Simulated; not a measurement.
CH4AsOPS: results and run times by method

CH4AsOPS (SMILES C1O[AsH]PS1) has 9 atoms, and is taken here as neutral and with spin multiplicity 1. A run at the CCSD(T)/def2-TZVPP level (250 basis functions) finished in 2.3 min, on 4 threads of an Intel Xeon Platinum 8488C (Sapphire Rapids). Every run below took under five minutes.

Neighbour distances include: As–P 2.33 Å, As–O 1.81 Å, P–S 2.09 Å, C–S 1.82 Å. Single points, computed with an electronic-structure code. Hardware for each run: 4 threads of an Intel Xeon Platinum 8488C (Sapphire Rapids).

Method     Basis                       Energy (hartree)  Correlation energy (hartree)  HOMO–LUMO gap (eV)  Dipole (D)  Wall time  Notes
LDA        def2-TZVPP (250 functions)  −3084.44111       –                             3.97                –           1.4 s
revPBE-D4  def2-TZVPP (250 functions)  −3090.93280       –                             4.13                –           1.9 s
B97M-V     def2-TZVPP (250 functions)  −3090.62602       –                             4.66                –           6.0 s
r²SCAN-D4  def2-TZVPP (250 functions)  −3091.13132       –                             4.52                0.98        3.9 s      also forces
HSE06-D4   def2-TZVPP (250 functions)  −3090.57533       –                             5.34                –           3.7 s
LC-ωPBE    def2-TZVPP (250 functions)  −3090.64970       –                             10.92               –           2.6 s
PBE0-D4    def2-TZVPP (250 functions)  −3090.59365       –                             6.11                –           3.3 s
B2PLYP     def2-TZVPP (250 functions)  −3090.53826       –                             –                   –           6.0 s      21 frozen orbitals
MP2        def2-QZVPP (463 functions)  −3089.01430       −1.33506                      –                   –           23 s       21 frozen orbitals
RPA@PBE    def2-TZVPP (250 functions)  −3089.11726       −1.59210                      –                   –           4.9 s      21 frozen orbitals
CCSD(T)    def2-TZVPP (250 functions)  −3088.68618       −1.07874                      –                   –           2.3 min    21 frozen orbitals

On like hardware and at like settings, B2PLYP/def2-TZVPP took about 4.5 times as long as LDA/def2-TZVPP, RPA@PBE/def2-TZVPP about 3.6 times and CCSD(T)/def2-TZVPP about 100 times. No ratio to LDA/def2-TZVPP is drawn for r²SCAN-D4/def2-TZVPP or MP2/def2-QZVPP, since the runs differ in settings.

The CCSD(T)/def2-TZVPP run was launched with:
    dft run in.yaml --threads 4 --pin off --events-out ev --progress --plain --max-ram 10444MiB

Times are wall-clock times, each measured once on a shared host, where other jobs can slow it. The times of the program are those of a development build of December 2026. Unless noted, its times include a search for a lower state from other starts. Results belong to these settings; their convergence is not shown here.
